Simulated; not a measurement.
# The cost of calculations on CHCaClMg

CHCaClMg has 5 atoms, and is taken here as neutral and with spin multiplicity 1. A run at the CCSD(T)/def2-TZVPP level (155 basis functions) finished in 3.6 min, on 2 threads of an Intel Xeon at 2.5 GHz (Skylake/Cascade Lake). Every run below took under five minutes.

Neighbour distances include: Ca–Cl 2.72 Å, Ca–Mg 3.00 Å, Mg–Cl 2.50 Å, Ca–C 2.15 Å. Single points, computed with an electronic-structure code. Each one ran with 2 threads of an Intel Xeon at 2.5 GHz (Skylake/Cascade Lake).
- PBE0 (def2-TZVPD, 163 functions; also forces): 11 s; energy −1376.09885 hartree, HOMO–LUMO gap 1.82 eV, dipole 5.06 D
- CCSD(T) (def2-TZVPP, 155 functions; 12 frozen orbitals): 3.6 min; energy −1375.14941 hartree, correlation energy −0.85347 hartree

No ratio is drawn from the two times, since the runs differ in settings.

Another geometry was used too. Neighbour distances include: Ca–Cl 2.65 Å, Ca–Mg 3.09 Å, Mg–Cl 2.39 Å, Ca–C 2.35 Å. Single point, run with an electronic-structure code. Settings: def2-SVP (79 functions); no search from other starts. r²SCAN-D4 took 3.3 s on 2 threads of an Intel Xeon at 2.5 GHz (Skylake/Cascade Lake). Result: energy −1376.09477 hartree.

The CCSD(T)/def2-TZVPP run was launched with `dft run input.yaml --threads 2 --pin off --max-ram 4350MiB --events-out events.jsonl --progress --plain --runs-dir runs`.

Each time is the wall time of a single run on a host shared with other jobs, which makes it rough. The times of the program are those of a development build of December 2026. Unless noted, its times include a search for a lower state from other starts. The results hold for the settings shown, and need not be converged.
